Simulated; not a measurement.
# CH3GeN at 3 levels of theory: results, times and hardware

CH3GeN (SMILES [CH2][N]=[GeH-]) has 6 atoms, and is taken here with a charge of −1 and with spin multiplicity 2. A run at the CCSD(T)/def2-SVPD level (102 basis functions) finished in 26 s, on 2 threads of an Intel Xeon Platinum 8259CL (Cascade Lake). Every run below took under a minute.

Neighbour distances: Ge–N 1.95 Å, C–N 1.27 Å, Ge–H 1.63 Å, C–H 1.11 to 1.12 Å. Single points, run with an electronic-structure code. Settings: unrestricted. Hardware for each run: 2 threads of an Intel Xeon Platinum 8259CL (Cascade Lake).

| Method | Basis | Energy (hartree) | Correlation energy (hartree) | Wall time | Notes |
| --- | --- | --- | --- | --- | --- |
| PBE0 | def2-TZVPD (155 functions) | −2171.29652 | – | 5.4 s | also forces |
| MP2 | def2-TZVPPD (179 functions) | −2170.02332 | −0.59798 | 7.8 s | 11 frozen orbitals |
| CCSD(T) | def2-SVPD (102 functions) | −2169.63396 | −0.57868 | 26 s | 11 frozen orbitals |

No ratio to PBE0/def2-TZVPD is drawn for MP2/def2-TZVPPD or CCSD(T)/def2-SVPD, since the runs differ in settings. The highest filled level lies above zero in at least one run, where the extra charge is then held only by the finite basis. ⟨S²⟩ of the unrestricted determinant reaches 0.93, against 0.75 for a pure spin state.

The CCSD(T)/def2-SVPD run was launched with `dft run input.yaml --threads 2 --pin off --max-ram 4350MiB --events-out events.jsonl --progress --plain --runs-dir runs`.

Times are wall-clock times, each measured once on a shared host, where other jobs can slow it. The program was a development build of December 2026, and later builds may differ in speed. Unless noted, its times include a search for a lower state from other starts. Results belong to these settings; their convergence is not shown here.
